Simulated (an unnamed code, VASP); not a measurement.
# The cost of calculations on Si30

The system is a supercell of composition Si30 with a charge of +2 per cell.

Cell: 30 atoms, edges of 9.474 Å, angles of 109.5°, 21.82 Å³ per atom. Single points with forces, computed with the unnamed code. Settings: a 1×1×1 shifted k mesh; no spin polarisation. Hardware for each run: one NVIDIA H100 GPU and 2 threads of an AMD EPYC 7R13 (Zen 3).
- LDA (plane waves to 420 eV with PAW): 2.6 s; gap 0.82 eV, largest force 0.136 eV/Å
- PBE (plane waves to 550 eV with PAW): 3.1 s; gap 0.85 eV, largest force 0.011 eV/Å
- r²SCAN (plane waves to 500 eV with PAW): 3.2 s; gap 0.97 eV, largest force 0.108 eV/Å

No ratio to PBE is drawn for r²SCAN, since the runs differ in settings.

The cell is the same as above. Single point with forces, stress and fields on a grid, run with VASP 6.6.1. Settings: plane waves to 400 eV with PAW (Si); a 1×1×1 shifted k mesh; no spin polarisation; HSE06 (PRECFOCK = Fast). Result: largest force 0.149 eV/Å.

HSE06 includes a first step with PBE.

Each step of the HSE06 run was launched with `mpirun -np 1 vasp_std > vasp.out`.

Each time is the wall time of a single run on a host shared with other jobs, which makes it rough. Other jobs may have used the GPU too. The unnamed code was a development build of December 2026, and later builds may differ in speed. Gaps lie between the cell's highest filled and lowest empty level on the k mesh. The 1×1×1 mesh is coarse, and a denser one would cost more. Results belong to these settings; their convergence is not shown here.
